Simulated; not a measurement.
# Hg2SnTe4: results and run times by method

The system is a crystal of composition Hg2SnTe4. A relaxation of cell and atoms at the r²SCAN+rVV10 level (7 atoms, 6×6×6 k mesh) took 2.5 min, on 4 threads of an Arm Neoverse V2. Every run below took under five minutes.

Starting cell: 7 atoms, space group R-3m, edges of 14.427 Å, angles of 17.4°, 33.41 Å³ per atom. Relaxation of cell and atoms, run with an electronic-structure code. Settings: plane waves to 500 eV with PAW; a 6×6×6 k mesh; no spin polarisation. r²SCAN+rVV10 took 2.5 min on 4 threads of an Arm Neoverse V2. Result: relaxed volume 34.32 Å³/atom, no gap.

Starting cell: 7 atoms, space group P1, edges of 14.562, 14.583 and 14.468 Å, angles of 17.4°, 17.3° and 17.5°, 34.23 Å³ per atom. Relaxation of cell and atoms, computed with an electronic-structure code. Settings: plane waves to 420 eV with PAW; a 6×6×6 k mesh; no spin polarisation. PBEsol took 3.2 min on 4 threads of an Arm Neoverse V2. Result: relaxed volume 33.43 Å³/atom, no gap.

The r²SCAN+rVV10 run was launched with `dft run input.yaml --threads 4 --pin off --max-ram 4608MiB --backend cpu --events-out ev --progress --plain --runs-dir out`.

Each time is the wall time of a single run on a shared host, where other jobs can slow it. The program was a development build of December 2026, and later builds may differ in speed. The results hold for the settings shown, and need not be converged.
